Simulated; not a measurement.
# What r²SCAN and CCSD(T) cost for C2H2BBe

C2H2BBe (SMILES [Be]1[BH-]2[CH+][C+]12) has 6 atoms, and is taken here with a charge of +1 and with spin multiplicity 1. A run at the CCSD(T)/def2-TZVPP level (140 basis functions) finished in 37 s, on 1 thread of an Intel Xeon at 2.5 GHz (Skylake/Cascade Lake). Every run below took under a minute.

Neighbour distances include: C–C 1.30 Å, B–C 1.55 to 1.68 Å, Be–C 1.62 Å, Be–B 1.92 Å. Single points, computed with an electronic-structure code. Each run used 1 thread of an Intel Xeon at 2.5 GHz (Skylake/Cascade Lake).
- r²SCAN-D4 (def2-SVP, 61 functions; no search from other starts): 2.7 s; energy −116.42800 hartree
- HF (STO-3G, 22 functions): 0.71 s; energy −114.41198 hartree

No ratio is drawn from the two times, since the runs differ in settings.

Another geometry was used too. Neighbour distances include: C–C 1.32 Å, B–C 1.49 to 1.61 Å, Be–C 1.55 Å, Be–B 1.96 Å. Single point, run with an electronic-structure code. Settings: def2-TZVPP (140 functions). CCSD(T) (3 frozen orbitals) took 37 s on 1 thread of an Intel Xeon at 2.5 GHz (Skylake/Cascade Lake). Result: energy −116.36011 hartree, correlation energy −0.48526 hartree.

The CCSD(T)/def2-TZVPP run was launched with `dft run input.yaml --threads 1 --pin off --max-ram 2610MiB --events-out events.jsonl --progress --plain --runs-dir runs`.

Times are wall-clock times, each measured once on a host shared with other jobs, which makes it rough. The times of the program are those of a development build of December 2026. Unless noted, its times include a search for a lower state from other starts. The results hold for the settings shown, and need not be converged.
